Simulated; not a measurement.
# The cost of calculations on Ti36O71Cl

The system is a supercell of composition Ti36O71Cl. A run at the r²SCAN level (108 atoms, 1×1×1 k mesh) finished in 5.7 s, on one NVIDIA H100 GPU and 4 threads of an AMD EPYC 7R13 (Zen 3).

Cell: 108 atoms, edges of 11.396, 11.396 and 11.091 Å, angles of 110°, 110° and 90°, 11.67 Å³ per atom. Single points with forces, computed with an electronic-structure code. Settings: spin-polarised; total moment held. Each one ran with one NVIDIA H100 GPU and 4 threads of an AMD EPYC 7R13 (Zen 3).
- PBE (plane waves to 420 eV with PAW (an earlier set); 2×2×2 shifted mesh; started from an earlier run; also populations, field gradients and analysis of states): 35 s; gap 0.02 eV, largest force 0.097 eV/Å, net moment 1.00 μB
- r²SCAN (plane waves to 500 eV with PAW (an earlier set); 1×1×1 mesh): 5.7 s; gap 0.11 eV, largest force 0.135 eV/Å, net moment 1.00 μB

No cost ratio is given, since the runs differ in settings.

Times are wall-clock times, each measured once on a shared host, where other jobs can slow it. Other jobs may have used the GPU too. The times of the program are those of a development build of December 2026. With spin, its times can include a search for a lower state. Gaps lie between the cell's highest filled and lowest empty level on the k mesh. Some runs may not have reached the lowest state. Results belong to these settings; their convergence is not shown here.
